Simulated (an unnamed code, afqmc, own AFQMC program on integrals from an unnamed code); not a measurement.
The cost of calculations on Ga2SiH

Ga2SiH has 4 atoms, and is taken here as neutral and with spin multiplicity 2. A run at the CCSDT(Q)/cc-pVDZ level (77 basis functions) took 2.5 min in the unnamed code, on 1 thread of an Intel Xeon at 2.6 GHz.

Neighbour distances: Ga–Si 2.53 Å, Si–H 1.53 Å. The geometry need not be a minimum. Single points, computed with the unnamed code.

Method          Basis                       Energy (hartree)  Correlation energy (hartree)  Wall time  Hardware                                        Notes
PBE             cc-pVDZ (77 functions)      −4138.96359       –                             12 s       1 thread, Intel Xeon at 2.6 GHz                 unrestricted
revPBE          cc-pVDZ (77 functions)      −4139.35961       –                             12 s       1 thread, Intel Xeon at 2.6 GHz                 unrestricted
r²SCAN          cc-pVDZ (77 functions)      −4139.62769       –                             14 s       1 thread, Intel Xeon 6975P-C (Granite Rapids)   unrestricted
HF              cc-pVDZ (77 functions)      −4135.90705       –                             25 s       1 thread, Intel Xeon at 2.6 GHz                 unrestricted
B3LYP           cc-pVDZ (77 functions)      −4139.81400       –                             12 s       1 thread, Intel Xeon at 2.6 GHz                 unrestricted
HSE06           cc-pVDZ (77 functions)      −4139.05491       –                             12 s       1 thread, Intel Xeon at 2.6 GHz                 unrestricted
ωB97M-V         cc-pVDZ (77 functions)      −4139.45770       –                             26 s       1 thread, Intel Xeon 6975P-C (Granite Rapids)   unrestricted
B2PLYP          cc-pVDZ (77 functions)      −4138.72745       –                             18 s       1 thread, Intel Xeon at 2.6 GHz                 33 frozen orbitals; unrestricted
MP2             cc-pVDZ (77 functions)      −4136.07319       −0.16614                      22 s       1 thread, Intel Xeon at 2.6 GHz                 33 frozen orbitals; unrestricted; also forces
RPA@PBE         cc-pVDZ (77 functions)      −4136.21352       −0.35603                      16 s       1 thread, Intel Xeon at 2.6 GHz                 33 frozen orbitals; unrestricted
SC-NEVPT2(9,9)  cc-pVDZ (77 functions)      −4136.07774       –                             64 s       1 thread, Intel Xeon at 2.6 GHz                 frozen core; restricted open-shell
CCSD(T)         cc-pVDZ (77 functions)      −4136.12674       −0.21969                      73 s       1 thread, Intel Xeon at 2.6 GHz                 33 frozen orbitals; unrestricted; also forces
CCSD(T)         def2-TZVPP (152 functions)  −4136.23224       −0.25658                      5.4 min    1 thread, Intel Xeon Platinum 8375C (Ice Lake)  33 frozen orbitals; unrestricted
CCSDT(Q)        cc-pVDZ (77 functions)      −4136.12918       −0.22213                      2.5 min    1 thread, Intel Xeon at 2.6 GHz                 33 frozen orbitals; unrestricted

No ratio to PBE/cc-pVDZ is drawn for the higher levels, because of different hardware or settings or searches for a lower state. CCSDT(Q)/cc-pVDZ lies 2.44 millihartree below CCSD(T)/cc-pVDZ. A busy host probably lengthened the run of HF/cc-pVDZ.

The geometry is the same as above. Single point, computed with afqmc (an in-house AFQMC program). Settings: cc-pVDZ (77 functions); unrestricted; 11 correlated electrons; integrals made beforehand. AFQMC/CISD (phaseless, with the CISD trial state; statistical error 0.78 millihartree) result: energy −4136.12886 hartree.

The CCSDT(Q)/cc-pVDZ run was launched with:
    dft run in.yaml --threads 1 --pin off --events-out ev --progress --plain --max-ram 2393MiB

Times are wall-clock times, each measured once on a shared host, where other jobs can slow it. The unnamed code was a development build of December 2026, and later builds may differ in speed. Unless noted, its times include a search for a lower state from other starts. Results belong to these settings; their convergence is not shown here.
